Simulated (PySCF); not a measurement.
# CH6NOPSi at 4 levels of theory: results, times and hardware

CH6NOPSi (SMILES C=N[SiH](O)P) has 11 atoms, and is taken here as neutral and with spin multiplicity 1. An NMR calculation at the B3LYP/pcSseg-2 level (278 basis functions) needed 37 s in PySCF, on 1 thread of an Arm Neoverse V1. Every run below took under a minute.

Neighbour distances include: Si–P 2.26 Å, Si–O 1.66 Å, Si–N 1.75 Å, C–N 1.26 Å. NMR calculations, run with PySCF 2.14.0 (with in-house routines). Settings: pcSseg-2 (278 functions); density fitting.

| Method | Mean C shielding (ppm) | Mean H shielding (ppm) | HOMO–LUMO gap (eV) | Wall time | Hardware |
| --- | --- | --- | --- | --- | --- |
| KT2 | 20.7 | 26.69 | 3.85 | 48 s | 1 thread, Arm Neoverse V1 |
| PBE | 6.7 | 26.58 | 3.66 | 49 s | 1 thread, Arm Neoverse V1 |
| B3LYP | 6.1 | 26.90 | 5.64 | 37 s | 1 thread, Arm Neoverse V1 |
| PBE0 | 8.7 | 26.70 | 6.09 | 29 s | 1 thread, Arm Neoverse V2 |

With matching settings and hardware, B3LYP took about 0.75 times as long as PBE. A ratio under one can come from fewer iterations or a quieter host. No ratio to PBE is drawn for PBE0, since the runs differ in hardware.

Each time is the wall time of a single run on a host shared with other jobs, which makes it rough. The results hold for the settings shown, and need not be converged.
